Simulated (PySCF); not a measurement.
# What B97-D and PBE0 cost for C7H13FO

C7H13FO (SMILES CC(CF)C(C)CC=O) has 22 atoms, and is taken here as neutral and with spin multiplicity 1. An NMR calculation at the PBE0/6-31G* level (152 basis functions) took 22 s in PySCF, on 1 thread of an Arm Neoverse V2. Every run below took under a minute.

Neighbour distances: C–F 1.37 Å, C–O 1.20 Å, C–C 1.50 to 1.54 Å, C–H 1.09 to 1.11 Å. NMR calculation, run with PySCF 2.14.0 (with in-house routines). Settings: 6-31G* (152 functions); density fitting. PBE0 took 22 s on 1 thread of an Arm Neoverse V2. Result: mean C shielding 137.1 ppm, mean H shielding 29.85 ppm, HOMO–LUMO gap 6.81 eV.

Neighbour distances: C–F 1.37 Å, C–O 1.20 Å, C–C 1.50 to 1.54 Å, C–H 1.09 to 1.11 Å. NMR calculation, run with PySCF 2.14.0 (with in-house routines). Settings: 6-31G* (152 functions); density fitting. B97-D took 24 s on 1 thread of an Arm Neoverse V2. Result: mean C shielding 130.4 ppm, mean H shielding 29.71 ppm, HOMO–LUMO gap 4.20 eV.

Each time is the wall time of a single run on a host shared with other jobs, which makes it rough. Results belong to these settings; their convergence is not shown here.
